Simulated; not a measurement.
# What PBEsol and HSE06 cost for ZrSi62

The system is a supercell of composition ZrSi62 with a charge of +1 per cell. A run at the HSE06 level (63 atoms, 1×1×1 shifted k mesh) took 19 s, on one NVIDIA GB200 GPU and 8 threads of an Arm Neoverse V2. Every run below took under a minute.

Cell: 63 atoms, edges of 10.866 Å, angles of 90°, 20.36 Å³ per atom. Single point with forces, populations and analysis of states, computed with an electronic-structure code. Settings: plane waves to 420 eV with PAW; a 1×1×1 shifted k mesh; spin-polarised; symmetry off. HSE06 took 19 s on one NVIDIA GB200 GPU and 8 threads of an Arm Neoverse V2. Result: largest force 0.315 eV/Å.

At one k point in this cell, the results of HSE06 may be off.

Starting cell: 63 atoms, edges of 10.866 Å, angles of 90°, 20.36 Å³ per atom. Its atoms' positions may differ from those above. Relaxation of the atoms, run with an electronic-structure code. Further output: populations. Settings: plane waves to 420 eV with PAW; a 1×1×1 shifted k mesh; spin-polarised; symmetry off. PBEsol took 11 s on one NVIDIA GB200 GPU and 8 threads of an Arm Neoverse V2. Result: gap 0.34 eV, net moment 1.00 μB.

The HSE06 run was launched with `dft run in.yaml --threads 8 --pin off --max-ram 118750MiB --runs-dir r --events-out ev --progress --plain --backend cuda --devices 0, --max-vram 170GiB`.

Times are wall-clock times, each measured once on a shared host, where other jobs can slow it. Other jobs may have used the GPU too. The program was a development build of December 2026, and later builds may differ in speed. With spin, its times can include a search for a lower state. Gaps lie between the cell's highest filled and lowest empty level on the k mesh. Results belong to these settings; their convergence is not shown here.
